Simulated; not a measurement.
# How long does r²SCAN take for CBeOS?

CBeOS has 4 atoms, and is taken here as neutral and with spin multiplicity 1. A run at the r²SCAN-D4/def2-SVP level (55 basis functions) finished in 0.99 s, on 2 threads of an Arm Neoverse V1. Every run below took under ten seconds.

Neighbour distances: C–S 1.53 Å, Be–S 2.19 Å, Be–O 1.31 Å, Be–C 1.82 Å. Single points, run with an electronic-structure code. Hardware for each run: 2 threads of an Arm Neoverse V1.

| Method | Basis | Energy (hartree) | Wall time | Notes |
| --- | --- | --- | --- | --- |
| r²SCAN-D4 | def2-SVP (55 functions) | −525.82460 | 0.99 s | no search from other starts |
| HF | STO-3G (24 functions) | −518.72755 | 0.14 s |  |

No ratio is drawn from the two times, since the runs differ in settings.

The r²SCAN-D4/def2-SVP run was launched with `dft run input.yaml --threads 2 --pin off --max-ram 4350MiB --events-out events.jsonl --progress --plain --runs-dir runs`.

Each time is the wall time of a single run on a shared host, where other jobs can slow it. The program was a development build of December 2026, and later builds may differ in speed. Unless noted, its times include a search for a lower state from other starts. Results belong to these settings; their convergence is not shown here.
